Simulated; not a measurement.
# Timings for CH6SnZn: r²SCAN and PBE0

CH6SnZn (SMILES [CH3][Zn][SnH3]) has 9 atoms, and is taken here as neutral and with spin multiplicity 3, which need not be its ground state. A run at the PBE0/def2-TZVPD level (198 basis functions) took 3.9 min, on 2 threads of an Intel Xeon Platinum 8259CL (Cascade Lake).

Neighbour distances: Zn–Sn 2.58 Å, Zn–C 1.95 Å, Sn–H 1.72 Å, C–H 1.10 Å. Single point, run with an electronic-structure code. Settings: def2-TZVPD (198 functions); unrestricted; core potential. PBE0 took 3.9 min on 2 threads of an Intel Xeon Platinum 8259CL (Cascade Lake). Result: energy −2034.95800 hartree.

Another geometry was used too. Neighbour distances: Zn–Sn 2.60 Å, Zn–C 2.02 Å, Sn–H 1.68 Å, C–H 1.09 Å. Single point, run with an electronic-structure code. Settings: def2-SVP (101 functions); unrestricted; no search from other starts; core potential. r²SCAN-D4 took 26 s on 2 threads of an Intel Xeon Platinum 8259CL (Cascade Lake). Result: energy −2034.95772 hartree.

The PBE0/def2-TZVPD run was launched with `dft run input.yaml --threads 2 --pin off --max-ram 4350MiB --events-out events.jsonl --progress --plain --runs-dir runs`.

Times are wall-clock times, each measured once on a host shared with other jobs, which makes it rough. The program was a development build of December 2026, and later builds may differ in speed. Unless noted, its times include a search for a lower state from other starts. The results hold for the settings shown, and need not be converged.
